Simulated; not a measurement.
# CH4AlFO: results and run times by method

CH4AlFO (SMILES O[CH2][AlH][F]) has 8 atoms, and is taken here as neutral and with spin multiplicity 1. A geometry optimisation at the PBE0-D4/def2-TZVP level (154 basis functions) needed 35 s, on 2 threads of an AMD EPYC 9B45 (Zen 5).

Neighbour distances at the start include: Al–F 1.68 Å, Al–C 1.98 Å, C–O 1.43 Å, Al–H 1.60 Å. Geometry optimisation, run with an electronic-structure code. Settings: def2-TZVP (154 functions). PBE0-D4 took 35 s on 2 threads of an AMD EPYC 9B45 (Zen 5). Result: energy −457.83190 hartree, dipole 2.85 D.

Neighbour distances at the start include: Al–F 1.70 Å, Al–C 1.99 Å, C–O 1.34 Å, Al–H 1.64 Å. Geometry optimisation, run with an electronic-structure code. Settings: def2-SVP (80 functions). PBE-D4 took 3.6 s on 2 threads of an AMD EPYC 9B45 (Zen 5). Result: energy −457.44064 hartree, dipole 2.88 D.

The PBE0-D4/def2-TZVP run was launched with `dft run in.yaml --threads 2 --pin off --events-out ev --progress --plain --max-ram 4352MiB`.

Each time is the wall time of a single run on a host shared with other jobs, which makes it rough. The program was a development build of December 2026, and later builds may differ in speed. Unless noted, its times include a search for a lower state from other starts. The results hold for the settings shown, and need not be converged.
